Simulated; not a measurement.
How long does r²SCAN take for LiInH2OCl?

LiInH2OCl has 6 atoms, and is taken here with a charge of +1 and with spin multiplicity 1. A run at the r²SCAN-D4/def2-SVP level (77 basis functions) took 2.6 s, on 1 thread of an Arm Neoverse V1. Every run below took under ten seconds.

Neighbour distances include: In–Cl 2.81 Å, In–O 2.33 Å, O–Cl 1.69 Å, Li–Cl 2.31 Å. No bond of normal length joins LiInOCl, H and H, which come within 0.83 Å. Single points, run with an electronic-structure code. Each run used 1 thread of an Arm Neoverse V1.

Method     Basis                    Energy (hartree)  Wall time  Notes
r²SCAN-D4  def2-SVP (77 functions)  −733.84702        2.6 s      no search from other starts; core potential
HF         STO-3G (48 functions)    −6219.64240       0.62 s

No cost ratio is given, since the runs differ in settings.

The r²SCAN-D4/def2-SVP run was launched with:
    dft run input.yaml --threads 1 --pin off --max-ram 2610MiB --events-out events.jsonl --progress --plain --runs-dir runs

Each time is the wall time of a single run on a shared host, where other jobs can slow it. The times of the program are those of a development build of December 2026. Unless noted, its times include a search for a lower state from other starts. The results hold for the settings shown, and need not be converged.
